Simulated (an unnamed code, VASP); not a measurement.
Timings for Al4Bi3N: PBE and r²SCAN

The system is a crystal of composition Al4Bi3N. A run at the r²SCAN level (8 atoms, 4×4×4 k mesh) finished in 7.1 s in the unnamed code, on 2 threads of an AMD EPYC 7R13 (Zen 3).

Cell: 8 atoms, space group P-43m, edges of 5.826 Å, angles of 90°, 24.72 Å³ per atom. Single points with forces, stress and bands on a path, run with the unnamed code. Settings: a 4×4×4 k mesh; no spin polarisation. Each run used 2 threads of an AMD EPYC 7R13 (Zen 3).

Method  Basis        Gap (eV)  Pressure (GPa)  Largest force (eV/Å)  Wall time
PBE     PAW, 420 eV  none      1.6             0.175                 10 s
r²SCAN  PAW, 500 eV  none      0.0             0.000                 7.1 s

No ratio is drawn from the two times, since the runs differ in settings.

Starting cell: 8 atoms, space group P-43m, edges of 5.882 Å, angles of 90°, 25.43 Å³ per atom. Relaxation of cell and atoms, computed with VASP 6.6.1. Settings: plane waves to 660 eV with PAW (Al, Bi_d, N); a 4×4×4 k mesh; no spin polarisation. Result: relaxed volume 24.66 Å³/atom, no gap.

The r²SCAN (unnamed code) run was launched with:
    dft run input.yaml --threads 2 --pin off --max-ram 29491MiB --backend cpu --events-out ev --progress --plain --runs-dir out

Times are wall-clock times, each measured once on a host shared with other jobs, which makes it rough. The unnamed code was a development build of December 2026, and later builds may differ in speed. The results hold for the settings shown, and need not be converged.
